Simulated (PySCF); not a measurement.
# The cost of calculations on C4H12N2Si

C4H12N2Si (SMILES CNN([SiH3])C1CC1) has 19 atoms, and is taken here as neutral and with spin multiplicity 1. An NMR calculation at the PBE0/pcSseg-1 level (186 basis functions) took 38 s in PySCF, on 1 thread of an Intel Xeon Platinum 8259CL (Cascade Lake). Every run below took under a minute.

Neighbour distances include: Si–N 1.73 Å, N–N 1.41 Å, C–N 1.42 to 1.45 Å, C–C 1.49 to 1.51 Å. NMR calculations, computed with PySCF 2.14.0 (with in-house routines). Settings: density fitting. Hardware for each run: 1 thread of an Intel Xeon Platinum 8259CL (Cascade Lake).

| Method | Basis | Mean C shielding (ppm) | Mean H shielding (ppm) | HOMO–LUMO gap (eV) | Wall time | Notes |
| --- | --- | --- | --- | --- | --- | --- |
| PBE0 | pcSseg-1 (186 functions) | 165.5 | 29.31 | 7.17 | 38 s | also field gradients |
| mPW1PW91 | def2-SVPD (240 functions) | 174.5 | 29.41 | 6.85 | 34 s |  |

No ratio is drawn from the two times, since the runs differ in settings.

Times are wall-clock times, each measured once on a shared host, where other jobs can slow it. The results hold for the settings shown, and need not be converged.
